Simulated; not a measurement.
# How long does r²SCAN take for Na5ZrO2?

The system is a periodic cell of composition Na5ZrO2. A run at the r²SCAN level (8 atoms, 10×10×2 k mesh) needed 8.3 min, on 1 thread of an Intel Xeon Platinum 8375C (Ice Lake). Every run below took under ten minutes.

Cell: 8 atoms, edges of 3.441, 3.442 and 19.027 Å, angles of 85.2°, 84.9° and 60°, 24.27 Å³ per atom. Single points with forces, stress, bands on a path, DOS, Bader charges, populations and fields on a grid, computed with an electronic-structure code. Settings: a 10×10×2 k mesh; no spin polarisation. Each run used 1 thread of an Intel Xeon Platinum 8375C (Ice Lake).

| Method | Basis | Gap (eV) | Pressure (GPa) | Largest force (eV/Å) | Wall time |
| --- | --- | --- | --- | --- | --- |
| PBE | PAW, 420 eV | none | 0.0 | 0.003 | 5.2 min |
| r²SCAN | PAW, 500 eV | none | −0.5 | 0.108 | 8.3 min |

No cost ratio is given, since the runs differ in settings.

The r²SCAN run was launched with `dft run input.yaml --threads 1 --pin off --max-ram 2560MiB --backend cpu --events-out ev --progress --plain --runs-dir out`.

Times are wall-clock times, each measured once on a shared host, where other jobs can slow it. The times of the program are those of a development build of December 2026. The results hold for the settings shown, and need not be converged.
